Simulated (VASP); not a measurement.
What PBE and r²SCAN cost for MgSn2N2

The system is a crystal of composition MgSn2N2. A run at the r²SCAN level (5 atoms, 8×8×4 k mesh) finished in 6.3 min in VASP, with 1 MPI rank on an AMD EPYC (Zen 5). Every run below took under ten minutes.

Cell: 5 atoms, space group P-4m2, edges of 3.361, 3.361 and 8.188 Å, angles of 90°, 18.49 Å³ per atom. Single points with forces and stress, run with VASP 6.6.1. Settings: an 8×8×4 k mesh; no spin polarisation.

Method  Basis                      Gap (eV)  Pressure (GPa)  Largest force (eV/Å)  Wall time  Hardware                                               Notes
PBE     PAW (Mg, N, Sn_d), 520 eV  none      0.1             0.151                 3.4 min    1 MPI rank, Intel Xeon Platinum 8259CL (Cascade Lake)  also fields on a grid
r²SCAN  PAW (Mg, N, Sn_d), 660 eV  none      −2.7            0.147                 6.3 min    1 MPI rank, AMD EPYC (Zen 5)

No cost ratio is given, since the runs differ in hardware and settings. The time of r²SCAN includes a first step with PBE, which took 1.7 min.

Each step of the r²SCAN run was launched with:
    mpirun -np 1 vasp_std > vasp.out

Times are wall-clock times, each measured once on a shared host, where other jobs can slow it. The results hold for the settings shown, and need not be converged.
